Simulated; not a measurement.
# How long does r²SCAN take for GeSiH2ICl?

GeSiH2ICl (SMILES I[SiH]1[Cl+][GeH-]1) has 6 atoms, and is taken here as neutral and with spin multiplicity 1. A run at the r²SCAN-D4/def2-SVP level (104 basis functions) needed 1.9 s, on 2 threads of an Arm Neoverse V2.

Neighbour distances include: Si–I 2.50 Å, Ge–Cl 2.41 Å, Ge–Si 2.40 Å, Si–Cl 2.33 Å. Single points, run with an electronic-structure code. Hardware for each run: 2 threads of an Arm Neoverse V2.

| Method | Basis | Energy (hartree) | Wall time | Notes |
| --- | --- | --- | --- | --- |
| r²SCAN-D4 | def2-SVP (104 functions) | −3125.20573 | 1.9 s | no search from other starts; core potential |
| HF | STO-3G (65 functions) | −9643.82913 | 0.58 s |  |

No ratio is drawn from the two times, since the runs differ in settings.

The r²SCAN-D4/def2-SVP run was launched with `dft run input.yaml --threads 2 --pin off --max-ram 4350MiB --events-out events.jsonl --progress --plain --runs-dir runs`.

Times are wall-clock times, each measured once on a shared host, where other jobs can slow it. The times of the program are those of a development build of December 2026. Unless noted, its times include a search for a lower state from other starts. Results belong to these settings; their convergence is not shown here.
